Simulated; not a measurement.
# C5H5BrF2 at 2 levels of theory: results, times and hardware

C5H5BrF2 (SMILES FC(Br)=C(F)C1CC1) has 13 atoms, and is taken here as neutral and with spin multiplicity 1. A run at the r²SCAN-D4/def2-SVP level (155 basis functions) took 1.9 s, on 4 threads of an Arm Neoverse V2. Every run below took under ten seconds.

Neighbour distances: C–Br 1.88 Å, C–F 1.33 to 1.35 Å, C–C 1.33 to 1.51 Å, C–H 1.08 Å. Single points, computed with an electronic-structure code. Each one ran with 4 threads of an Arm Neoverse V2.
- r²SCAN-D4 (def2-SVP, 155 functions; no search from other starts): 1.9 s; energy −2966.49996 hartree
- HF (STO-3G, 58 functions): 0.22 s; energy −2930.61291 hartree

No ratio is drawn from the two times, since the runs differ in settings.

The r²SCAN-D4/def2-SVP run was launched with `dft run input.yaml --threads 4 --pin off --max-ram 7830MiB --events-out events.jsonl --progress --plain --runs-dir runs`.

Each time is the wall time of a single run on a shared host, where other jobs can slow it. The program was a development build of December 2026, and later builds may differ in speed. Unless noted, its times include a search for a lower state from other starts. Results belong to these settings; their convergence is not shown here.
